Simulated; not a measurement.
# What PBE0 and CCSD(T) cost for CCuNP

CCuNP has 4 atoms, and is taken here with a charge of +1 and with spin multiplicity 3, which need not be its ground state. A run at the CCSD(T)/def2-TZVP level (144 basis functions) needed 1.9 min, on 1 thread of an Arm Neoverse V1. Every run below took under five minutes.

Neighbour distances: Cu–N 1.82 Å, C–P 1.72 Å, C–N 1.18 Å. Single points, run with an electronic-structure code. Settings: unrestricted. Each run used 1 thread of an Arm Neoverse V1.
- PBE0 (def2-TZVPD, 165 functions; also forces): 15 s; energy −2073.98318 hartree
- CCSD(T) (def2-TZVP, 144 functions; 12 frozen orbitals): 1.9 min; energy −2072.84128 hartree, correlation energy −1.03655 hartree

No cost ratio is given, since the runs differ in settings. ⟨S²⟩ of the unrestricted determinant reaches 2.26, against 2.00 for a pure spin state.

The CCSD(T)/def2-TZVP run was launched with `dft run input.yaml --threads 1 --pin off --max-ram 2610MiB --events-out events.jsonl --progress --plain --runs-dir runs`.

Times are wall-clock times, each measured once on a shared host, where other jobs can slow it. The program was a development build of December 2026, and later builds may differ in speed. Unless noted, its times include a search for a lower state from other starts. The results hold for the settings shown, and need not be converged.
